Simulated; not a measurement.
# CH8FNOSi2: results and run times by method

CH8FNOSi2 (SMILES CO[SiH2]N[SiH2]F) has 14 atoms, and is taken here as neutral and with spin multiplicity 1. A run at the CCSD(T)/def2-TZVPP level (320 basis functions) needed 5.5 s, on one NVIDIA H100 GPU and 2 threads of an AMD EPYC 7R13 (Zen 3). Every run below took under ten seconds.

Neighbour distances include: Si–F 1.60 Å, Si–O 1.64 Å, Si–N 1.71 to 1.72 Å, C–O 1.41 Å. Single points, computed with an electronic-structure code. Each one ran with one NVIDIA H100 GPU and 2 threads of an AMD EPYC 7R13 (Zen 3).

| Method | Basis | Energy (hartree) | Correlation energy (hartree) | HOMO–LUMO gap (eV) | Dipole (D) | Wall time | Notes |
| --- | --- | --- | --- | --- | --- | --- | --- |
| PBE-D4 | def2-TZVPP (320 functions) | −851.41732 | – | 6.22 | 2.15 | 2.4 s | also forces |
| r²SCAN-D4 | def2-TZVPP (320 functions) | −851.83566 | – | 7.01 | 2.20 | 3.1 s | also forces |
| PBE0-D4 | def2-TZVPP (320 functions) | −851.48966 | – | 8.57 | – | 1.8 s |  |
| ωB97M-V | def2-TZVPP (320 functions) | −851.88393 | – | 12.49 | 2.22 | 4.0 s | also forces |
| ωB97X-V | def2-TZVPP (320 functions) | −851.84258 | – | 12.98 | – | 2.9 s |  |
| B2PLYP | def2-TZVPP (320 functions) | −851.60012 | – | – | – | 2.8 s | 14 frozen orbitals |
| MP2 | def2-QZVPP (608 functions) | −850.69356 | −1.20248 | – | – | 4.0 s | 14 frozen orbitals |
| CCSD(T) | def2-TZVPP (320 functions) | −850.66047 | −1.20201 | – | – | 5.5 s | 14 frozen orbitals |

No ratio to PBE-D4/def2-TZVPP is drawn for the higher levels, because of different settings or a GPU on a shared host.

The CCSD(T)/def2-TZVPP run was launched with `dft run in.yaml --threads 2 --pin off --events-out ev --progress --plain --max-ram 22528MiB --backend cuda --devices 0, --max-vram 18GiB`.

Each time is the wall time of a single run on a host shared with other jobs, which makes it rough. Other jobs may have used the GPU too. The program was a development build of December 2026, and later builds may differ in speed. Unless noted, its times include a search for a lower state from other starts. Results belong to these settings; their convergence is not shown here.
